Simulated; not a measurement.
# Timings for Cd3SeS2: PBE, r²SCAN and more

The system is a crystal of composition Cd3SeS2. A run at the r²SCAN level (6 atoms, 10×10×10 k mesh) took 58 s, on 1 thread of an Intel Xeon Gold 6455B (Sapphire Rapids), building on an earlier run.

Cell: 6 atoms, space group I-4m2, edges of 9.505 Å, angles of 154.1°, 154.1° and 36.9°, 27.21 Å³ per atom. Single points, run with an electronic-structure code. Settings: no spin polarisation.
- PBE (plane waves to 420 eV with PAW; 6×6×6 mesh; also forces and stress): 3.0 s on 4 threads of an Intel Xeon 6975P-C (Granite Rapids); gap 0.80 eV, pressure 0.0 GPa, largest force 0.001 eV/Å
- PBEsol (plane waves to 420 eV with PAW; 10×10×10 mesh; also forces, stress, bands on a path, DOS, Bader charges, populations and fields on a grid): 57 s on 4 threads of an Intel Xeon 6975P-C (Granite Rapids); gap 0.67 eV, pressure −2.7 GPa, largest force 0.006 eV/Å
- r²SCAN (plane waves to 500 eV with PAW; 10×10×10 mesh; started from an earlier run; also analysis of states): 58 s on 1 thread of an Intel Xeon Gold 6455B (Sapphire Rapids); gap 1.25 eV

No ratio to PBE is drawn for r²SCAN, since the runs differ in hardware and settings.

The r²SCAN run was launched with `dft run input.yaml --threads 1 --pin off --max-ram 2560MiB --backend cpu --events-out ev --progress --plain --runs-dir out`.

Times are wall-clock times, each measured once on a shared host, where other jobs can slow it. The program was a development build of December 2026, and later builds may differ in speed. Gaps are read on the k mesh, which can miss the band edges. The results hold for the settings shown, and need not be converged.
